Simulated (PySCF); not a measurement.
# The cost of calculations on C3H3FO2

C3H3FO2 (SMILES O=CC=C(O)F) has 9 atoms, and is taken here as neutral and with spin multiplicity 1. An NMR calculation at the PBE0/pcSseg-1 level (117 basis functions) finished in 8.0 s in PySCF, on 1 thread of an Arm Neoverse V1. Every run below took under ten seconds.

Neighbour distances include: C–F 1.33 Å, C–O 1.21 to 1.31 Å, C–C 1.35 to 1.46 Å, O–H 0.97 Å. NMR calculations, run with PySCF 2.14.0 (with in-house routines). Settings: pcSseg-1 (117 functions); density fitting; continuum solvent, cyclohexane. Each run used 1 thread of an Arm Neoverse V1.
- BLYP: 6.0 s; mean C shielding 29.3 ppm, mean H shielding 24.87 ppm, HOMO–LUMO gap 3.38 eV
- PBE0: 8.0 s; mean C shielding 36.8 ppm, mean H shielding 24.69 ppm, HOMO–LUMO gap 6.00 eV

At the same numerical settings on the same kind of machine, PBE0 took about 1.3 times as long as BLYP.

Times are wall-clock times, each measured once on a host shared with other jobs, which makes it rough. Results belong to these settings; their convergence is not shown here.
